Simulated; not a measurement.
LiAlH2 at 18 levels of theory: results, times and hardware

LiAlH2 has 4 atoms, and is taken here as neutral and with spin multiplicity 1. A run at the CCSD(T)/def2-QZVPP level (165 basis functions) took 8.0 s, on 1 thread of an Arm Neoverse V2.

Neighbour distances: Li–Al 2.64 Å, Al–H 1.62 Å. The geometry need not be a minimum. Single points, run with an electronic-structure code.

Method          Basis                       Energy (hartree)  Correlation energy (hartree)  HOMO–LUMO gap (eV)  Dipole (D)  Wall time  Hardware                         Notes
PBE             6-31G (26 functions)        −250.90531        –                             2.06                –           0.36 s     1 thread, AMD EPYC 9B14
B97M-V          6-31G (26 functions)        −251.05040        –                             –                   –           1.4 s      1 thread, AMD EPYC 9B14
r²SCAN          6-31G (26 functions)        −251.03577        –                             –                   –           0.72 s     1 thread, AMD EPYC 9B14
HF              def2-SVPD (52 functions)    −250.40807        –                             6.68                7.20        0.13 s     1 thread, Arm Neoverse V1        density fitting; also forces
B3LYP           6-31G (26 functions)        −251.10646        –                             –                   –           0.42 s     1 thread, AMD EPYC 9B14
PBE0            6-31G (26 functions)        −250.93609        –                             3.56                –           0.36 s     1 thread, AMD EPYC 9B14
ωB97M-V         6-31G (26 functions)        −251.03880        –                             6.31                –           1.5 s      1 thread, AMD EPYC 9B14
B2PLYP          6-31G (26 functions)        −250.91784        –                             –                   –           0.54 s     1 thread, AMD EPYC 9B14          6 frozen orbitals
MP2             cc-pVDZ (42 functions)      −250.57262        −0.08155                      –                   –           0.97 s     1 thread, Intel Xeon at 2.6 GHz  no frozen orbitals; unrestricted
RPA@PBE         6-31G (26 functions)        −250.55750        −0.11130                      –                   –           0.66 s     1 thread, AMD EPYC 9B14          6 frozen orbitals
MRCISD+Q(2,2)   6-31G (26 functions)        −250.51807        –                             –                   –           0.42 s     1 thread, AMD EPYC 9B14          frozen core
SC-NEVPT2(2,2)  6-31G (26 functions)        −250.50076        –                             –                   –           0.27 s     1 thread, AMD EPYC 9B14          frozen core
CCSD(T)         6-31G (26 functions)        −250.51718        −0.06211                      –                   –           0.33 s     1 thread, AMD EPYC 9B14          6 frozen orbitals
CCSD(T)         def2-QZVPP (165 functions)  −250.63327        −0.12736                      –                   –           8.0 s      1 thread, Arm Neoverse V2        6 frozen orbitals
BCCD(T)         6-31G (26 functions)        −250.51719        −0.06212                      –                   –           0.24 s     1 thread, AMD EPYC 9B14          6 frozen orbitals
CCSDT           6-31G (26 functions)        −250.51758        −0.06250                      –                   –           1.7 s      1 thread, AMD EPYC 9B14          6 frozen orbitals; also forces
CCSDT(Q)        6-31G (26 functions)        −250.51763        −0.06256                      –                   –           0.48 s     1 thread, AMD EPYC 9B14          6 frozen orbitals
CCSDTQ          6-31G (26 functions)        −250.51766        −0.06258                      –                   –           2.0 s      1 thread, AMD EPYC 9B14          6 frozen orbitals
full CI         6-31G (26 functions)        −250.51766        –                             –                   –           1.1 s      1 thread, AMD EPYC 9B14          6 frozen orbitals

With matching settings and hardware, ωB97M-V/6-31G took about 1.1 times as long as B97M-V/6-31G, CCSDTQ/6-31G about 1.5 times and full CI/6-31G about 0.78 times. A ratio under one can come from fewer iterations or a quieter host. No ratio to B97M-V/6-31G is drawn for the other higher levels, because of different hardware or settings or a very short run. CCSDTQ/6-31G lies 0.48 millihartree below CCSD(T)/6-31G.

The CCSD(T)/def2-QZVPP run was launched with:
    dft run in.yaml --threads 1 --pin off --events-out ev --progress --plain --max-ram 1843MiB

Each time is the wall time of a single run on a shared host, where other jobs can slow it. The times of the program are those of a development build of December 2026. Unless noted, its times include a search for a lower state from other starts. The results hold for the settings shown, and need not be converged.
